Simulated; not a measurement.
# The cost of calculations on Ca2Si2

Ca2Si2 has 4 atoms, and is taken here with a charge of +1 and with spin multiplicity 2. A run at the CCSD(T)/def2-TZVPP level (156 basis functions) needed 81 s, on 4 threads of an Arm Neoverse V1, building on an earlier run.

Neighbour distances: Ca–Ca 3.53 Å, Ca–Si 2.92 to 2.93 Å, Si–Si 2.15 Å. Single points, computed with an electronic-structure code. Settings: unrestricted; no search from other starts; started from an earlier run. Each run used 4 threads of an Arm Neoverse V1.
- BLYP-D4 (def2-TZVP, 146 functions): 4.3 s; energy −1933.95937 hartree
- PBE-D4 (def2-TZVP, 146 functions; also forces): 4.1 s; energy −1933.21185 hartree
- B97M-V (def2-TZVP, 146 functions): 14 s; energy −1933.44425 hartree
- r²SCAN-D4 (def2-TZVP, 146 functions): 11 s; energy −1933.80730 hartree
- PBE0-D4 (def2-TZVP, 146 functions): 9.0 s; energy −1933.34255 hartree
- CCSD(T) (def2-TZVPP, 156 functions; 20 frozen orbitals): 81 s; energy −1931.84681 hartree, correlation energy −0.67998 hartree

No ratio to PBE-D4/def2-TZVP is drawn for the higher levels, since the runs differ in settings. ⟨S²⟩ of the unrestricted determinant reaches 1.47, against 0.75 for a pure spin state. The T1 diagnostic reaches 0.064, so coupled cluster is less dependable here than usual.

The CCSD(T)/def2-TZVPP run was launched with `dft run in.yaml --threads 4 --pin off --events-out ev --progress --plain --max-ram 3916MiB`.

Times are wall-clock times, each measured once on a host shared with other jobs, which makes it rough. The times of the program are those of a development build of December 2026. The results hold for the settings shown, and need not be converged.
